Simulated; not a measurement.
# Ca3As2: results and run times by method

The system is a crystal of composition Ca3As2. A run at the r²SCAN level (5 atoms, 12×12×6 k mesh) finished in 1.9 min, on 1 thread of an Intel Xeon at 2.5 GHz (Skylake/Cascade Lake). Every run below took under five minutes.

Cell: 5 atoms, space group P-3m1, edges of 4.810, 4.810 and 7.165 Å, angles of 90°, 90° and 120°, 28.71 Å³ per atom. Single points, run with an electronic-structure code. Settings: a 12×12×6 k mesh; no spin polarisation. Each run used 1 thread of an Intel Xeon at 2.5 GHz (Skylake/Cascade Lake).
- PBE (plane waves to 420 eV with PAW; started from an earlier run; also analysis of states): 64 s; gap 1.26 eV
- r²SCAN (plane waves to 500 eV with PAW; also forces and stress): 1.9 min; gap 1.58 eV, pressure −0.6 GPa, largest force 0.073 eV/Å

No ratio is drawn from the two times, since the runs differ in settings.

The r²SCAN run was launched with `dft run input.yaml --threads 1 --pin off --max-ram 2560MiB --backend cpu --events-out ev --progress --plain --runs-dir out`.

Each time is the wall time of a single run on a host shared with other jobs, which makes it rough. The times of the program are those of a development build of December 2026. Gaps are read on the k mesh, which can miss the band edges. The results hold for the settings shown, and need not be converged.
